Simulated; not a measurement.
# SnSiH3OCl at 2 levels of theory: results, times and hardware

SnSiH3OCl has 7 atoms, and is taken here as neutral and with spin multiplicity 1. A run at the r²SCAN-D4/def2-SVP level (91 basis functions) needed 4.5 s, on 1 thread of an Intel Xeon Platinum 8259CL (Cascade Lake). Every run below took under ten seconds.

Neighbour distances: Si–Cl 1.98 Å, Si–O 1.51 Å, Si–H 1.44 Å. No bond of normal length joins SiHOCl, Sn, H and H, which come within 2.18 Å. Single points, computed with an electronic-structure code. Hardware for each run: 1 thread of an Intel Xeon Platinum 8259CL (Cascade Lake).

| Method | Basis | Energy (hartree) | Wall time | Notes |
| --- | --- | --- | --- | --- |
| r²SCAN-D4 | def2-SVP (91 functions) | −1040.58449 | 4.5 s | no search from other starts; core potential |
| HF | STO-3G (53 functions) | −6778.68296 | 5.1 s |  |

No cost ratio is given, since the runs differ in settings.

The r²SCAN-D4/def2-SVP run was launched with `dft run input.yaml --threads 1 --pin off --max-ram 2610MiB --events-out events.jsonl --progress --plain --runs-dir runs`.

Times are wall-clock times, each measured once on a shared host, where other jobs can slow it. The times of the program are those of a development build of December 2026. Unless noted, its times include a search for a lower state from other starts. Results belong to these settings; their convergence is not shown here.
